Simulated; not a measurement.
# The cost of calculations on Be7ZnSe8

The system is a periodic cell of composition Be7ZnSe8. A run at the HSE06+SOC level (128 atoms, 1×1×1 k mesh) needed 26 min, on one NVIDIA GB300 GPU and 8 threads of an Arm Neoverse V2.

Cell: 128 atoms, space group P1, edges of 14.688 Å, angles of 60°, 17.51 Å³ per atom. Single point with forces, populations and analysis of states, computed with an electronic-structure code. Settings: plane waves to 420 eV with PAW; a 1×1×1 k mesh; noncollinear spin. HSE06+SOC took 26 min on one NVIDIA GB300 GPU and 8 threads of an Arm Neoverse V2. Result: gap 3.30 eV, largest force 0.179 eV/Å.

Starting cell: 128 atoms, space group P1, edges of 14.678 Å, angles of 60°, 17.47 Å³ per atom. Relaxation of the atoms and part of the cell, computed with an electronic-structure code. Further output: populations. Settings: plane waves to 420 eV with PAW; a 1×1×1 shifted k mesh; no spin polarisation. PBEsol took 14 s on one NVIDIA GB300 GPU and 8 threads of an Arm Neoverse V2. Result: relaxed volume 17.51 Å³/atom, gap 3.14 eV.

The HSE06+SOC run was launched with `dft run in.yaml --threads 8 --pin off --max-ram 118750MiB --runs-dir r --events-out ev --progress --plain --backend cuda --devices 0,`.

Times are wall-clock times, each measured once on a shared host, where other jobs can slow it. Other jobs may have used the GPU too. The times of the program are those of a development build of December 2026. With spin, its times can include a search for a lower state. Gaps are read on the k mesh, which can miss the band edges. The results hold for the settings shown, and need not be converged.
